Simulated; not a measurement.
# Timings for CH2GeSe: PBE, CCSD(T) and more

CH2GeSe (SMILES [C][Se].[GeH2]) has 5 atoms, and is taken here as neutral and with spin multiplicity 1. A run at the CCSD(T)/def2-SVPD level (115 basis functions) needed 51 s, on 1 thread of an Intel Xeon at 2.5 GHz (Skylake/Cascade Lake). Every run below took under a minute.

Neighbour distances: C–Se 1.65 Å, Ge–H 1.59 Å. No bond of normal length joins CSe and GeH2, which come within 3.63 Å. Single points, computed with an electronic-structure code. Settings: def2-SVPD (115 functions). Each run used 1 thread of an Intel Xeon at 2.5 GHz (Skylake/Cascade Lake).

| Method | Energy (hartree) | Correlation energy (hartree) | Wall time | Notes |
| --- | --- | --- | --- | --- |
| BLYP | −4517.21032 | – | 5.4 s |  |
| PBE-D4 | −4516.39500 | – | 6.0 s |  |
| B97M-V | −4516.29494 | – | 15 s |  |
| HF | −4513.49558 | – | 11 s |  |
| B3LYP-D3(BJ) | −4517.21041 | – | 9.3 s |  |
| CAM-B3LYP | −4517.33120 | – | 11 s |  |
| B2PLYP | −4516.31845 | – | 17 s | 19 frozen orbitals |
| MP2 | −4514.08334 | −0.58776 | 8.7 s | 19 frozen orbitals |
| CCSD(T) | −4514.12683 | −0.63125 | 51 s | 19 frozen orbitals |

With matching settings and hardware, B3LYP-D3(BJ) took about 1.5 times as long as PBE-D4, and B2PLYP about 2.7 times. No ratio to PBE-D4 is drawn for B97M-V, MP2 or CCSD(T), because of different settings, searches for a lower state or possibly different loads on the hosts. MP2 gives 93 % of the correlation energy of CCSD(T).

The CCSD(T) run was launched with `dft run input.yaml --threads 1 --pin off --max-ram 2610MiB --events-out events.jsonl --progress --plain --runs-dir runs`.

Each time is the wall time of a single run on a host shared with other jobs, which makes it rough. The times of the program are those of a development build of December 2026. Unless noted, its times include a search for a lower state from other starts. Results belong to these settings; their convergence is not shown here.
